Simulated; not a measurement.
# C3H7Ag: results and run times by method

C3H7Ag has 11 atoms, and is taken here as neutral and with spin multiplicity 1. A run at the CCSD(T)/def2-SVP level (108 basis functions) needed 21 s, on 2 threads of an Arm Neoverse V1. Every run below took under a minute.

Neighbour distances: Ag–C 2.36 to 2.43 Å, C–C 1.36 to 1.49 Å, Ag–H 1.64 Å, C–H 1.09 to 1.10 Å. Single points, run with an electronic-structure code. Settings: core potential. Hardware for each run: 2 threads of an Arm Neoverse V1.
- PBE0 (def2-TZVPD, 214 functions; also forces): 7.5 s; energy −265.37611 hartree, HOMO–LUMO gap 4.93 eV, dipole 5.14 D
- MP2 (def2-TZVPP, 247 functions; 3 frozen orbitals): 6.3 s; energy −265.01999 hartree, correlation energy −1.23139 hartree
- CCSD(T) (def2-SVP, 108 functions; 3 frozen orbitals): 21 s; energy −264.47513 hartree, correlation energy −0.85140 hartree

No ratio to PBE0/def2-TZVPD is drawn for MP2/def2-TZVPP or CCSD(T)/def2-SVP, since the runs differ in settings.

Another geometry was used too. Neighbour distances: Ag–C 2.30 to 2.31 Å, C–C 1.34 to 1.49 Å, Ag–H 1.57 Å, C–H 1.08 to 1.09 Å. Single point, computed with an electronic-structure code. Settings: def2-SVP (108 functions); no search from other starts; core potential. r²SCAN-D4 took 2.5 s on 2 threads of an Arm Neoverse V1. Result: energy −265.34003 hartree.

The CCSD(T)/def2-SVP run was launched with `dft run input.yaml --threads 2 --pin off --max-ram 4350MiB --events-out events.jsonl --progress --plain --runs-dir runs`.

Times are wall-clock times, each measured once on a host shared with other jobs, which makes it rough. The program was a development build of December 2026, and later builds may differ in speed. Unless noted, its times include a search for a lower state from other starts. The results hold for the settings shown, and need not be converged.
